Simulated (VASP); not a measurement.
# Cs3AlTe6: results and run times by method

The system is a crystal of composition Cs3AlTe6. A run at the HSE06 level (10 atoms, 2×2×2 k mesh) needed 11 min in VASP, with 1 MPI rank on an Intel Xeon Platinum 8559C (Emerald Rapids).

Cell: 10 atoms, space group Fm-3m, edges of 7.697 Å, angles of 60°, 32.24 Å³ per atom. Single points with forces and stress, run with VASP 6.6.1. Settings: no spin polarisation.
- PBE (plane waves to 500 eV with PAW (Al, Cs_sv, Te); 3×3×3 mesh): 1.7 min with 1 MPI rank on an Intel Xeon Platinum 8481C (Sapphire Rapids); gap 0.49 eV, pressure 32.4 GPa, largest force 11.797 eV/Å
- HSE06 (plane waves to 400 eV with PAW (Al, Cs_sv, Te); 2×2×2 mesh; PRECFOCK = Fast): 11 min with 1 MPI rank on an Intel Xeon Platinum 8559C (Emerald Rapids); gap 0.45 eV, pressure 31.9 GPa, largest force 11.392 eV/Å

No cost ratio is given, since the runs differ in hardware and settings. The forces show that the atoms are well away from equilibrium. The time of HSE06 includes a first step with PBE, which took 34 s.

Each step of the HSE06 run was launched with `mpirun -np 1 vasp_std > vasp.out`.

Each time is the wall time of a single run on a host shared with other jobs, which makes it rough. Gaps are read on the k mesh, which can miss the band edges. Results belong to these settings; their convergence is not shown here.
